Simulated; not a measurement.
# What HF and r²SCAN cost for C4H7BO2

C4H7BO2 (SMILES CC1=CC=[O+][BH2-]O1) has 14 atoms, and is taken here as neutral and with spin multiplicity 1. A run at the r²SCAN-D4/def2-SVP level (133 basis functions) finished in 1.5 s, on 4 threads of an Arm Neoverse V1. Every run below took under ten seconds.

Neighbour distances include: C–O 1.26 Å, B–O 1.54 Å, C–C 1.38 to 1.50 Å, C–H 1.07 to 1.09 Å. Single points, run with an electronic-structure code. Each one ran with 4 threads of an Arm Neoverse V1.

| Method | Basis | Energy (hartree) | Wall time | Notes |
| --- | --- | --- | --- | --- |
| r²SCAN-D4 | def2-SVP (133 functions) | −331.53775 | 1.5 s | no search from other starts |
| HF | STO-3G (42 functions) | −325.79634 | 0.18 s |  |

No cost ratio is given, since the runs differ in settings.

The r²SCAN-D4/def2-SVP run was launched with `dft run input.yaml --threads 4 --pin off --max-ram 7830MiB --events-out events.jsonl --progress --plain --runs-dir runs`.

Each time is the wall time of a single run on a host shared with other jobs, which makes it rough. The times of the program are those of a development build of December 2026. Unless noted, its times include a search for a lower state from other starts. Results belong to these settings; their convergence is not shown here.
